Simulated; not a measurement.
# BNO at 3 levels of theory: results, times and hardware

BNO (SMILES B#[N+][O-]) has 3 atoms, and is taken here as neutral and with spin multiplicity 1. A geometry optimisation at the PBE0/def2-TZVP level (93 basis functions) needed 11 s, on 1 thread of an Intel Xeon 6975P-C (Granite Rapids). Every run below took under a minute.

Neighbour distances: N–O 1.22 Å, B–N 1.26 Å. Single points, computed with an electronic-structure code. Each one ran with 1 thread of an Intel Xeon at 2.5 GHz (Skylake/Cascade Lake).

| Method | Basis | Energy (hartree) | Wall time | Notes |
| --- | --- | --- | --- | --- |
| r²SCAN-D4 | def2-SVP (42 functions) | −154.39557 | 1.6 s | no search from other starts |
| HF | STO-3G (15 functions) | −151.68975 | 0.39 s |  |

No ratio is drawn from the two times, since the runs differ in settings.

Neighbour distances at the start: N–O 1.22 Å, B–N 1.26 Å. Geometry optimisation, run with an electronic-structure code. Settings: def2-TZVP (93 functions). PBE0 took 11 s on 1 thread of an Intel Xeon 6975P-C (Granite Rapids). Result: energy −154.48798 hartree, dipole 1.10 D.

The PBE0/def2-TZVP run was launched with `dft run in.yaml --threads 1 --pin off --events-out ev --progress --plain --max-ram 2176MiB`.

Times are wall-clock times, each measured once on a shared host, where other jobs can slow it. The times of the program are those of a development build of December 2026. Unless noted, its times include a search for a lower state from other starts. The results hold for the settings shown, and need not be converged.
